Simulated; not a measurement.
# The cost of calculations on PdTe2

PdTe2 has 3 atoms, and is taken here with a charge of −1 and with spin multiplicity 4, which need not be its ground state. A run at the CCSD(T)/def2-SVPD level (104 basis functions) needed 27 s, on 4 threads of an AMD EPYC 7B13 (Zen 3), building on an earlier run. Every run below took under a minute.

Neighbour distances: Te–Te 3.41 Å, Pd–Te 2.57 Å. Single points, computed with an electronic-structure code. Settings: unrestricted; no search from other starts; core potential; started from an earlier run. Hardware for each run: 4 threads of an AMD EPYC 7B13 (Zen 3).

| Method | Basis | Energy (hartree) | Correlation energy (hartree) | Wall time | Notes |
| --- | --- | --- | --- | --- | --- |
| PBE-D4 | def2-TZVPD (158 functions) | −664.09903 | – | 3.1 s |  |
| B97M-V | def2-TZVPD (158 functions) | −664.03553 | – | 11 s |  |
| r²SCAN-D4 | def2-TZVPD (158 functions) | −664.33367 | – | 12 s |  |
| HF | def2-TZVPD (158 functions) | −661.14636 | – | 7.5 s |  |
| HSE06-D4 | def2-TZVPD (158 functions) | −664.08193 | – | 12 s |  |
| PBE0-D4 | def2-TZVPD (158 functions) | −664.08481 | – | 30 s |  |
| ωB97M-V | def2-TZVPD (158 functions) | −663.92664 | – | 31 s |  |
| MP2 | def2-TZVPD (158 functions) | −662.52447 | −1.37809 | 4.8 s | 8 frozen orbitals |
| RPA@PBE | def2-TZVPD (158 functions) | −662.88893 | −1.83679 | 6.0 s | 8 frozen orbitals |
| CCSD(T) | def2-SVPD (104 functions) | −661.72491 | −0.62479 | 27 s | 8 frozen orbitals |

No ratio to PBE-D4/def2-TZVPD is drawn for the higher levels, because of different settings or a start from an earlier run. The highest filled level lies above zero in at least one run, where the extra charge is then held only by the finite basis.

The CCSD(T)/def2-SVPD run was launched with `dft run in.yaml --threads 4 --pin off --events-out ev --progress --plain --max-ram 3916MiB`.

Times are wall-clock times, each measured once on a host shared with other jobs, which makes it rough. The times of the program are those of a development build of December 2026. Results belong to these settings; their convergence is not shown here.
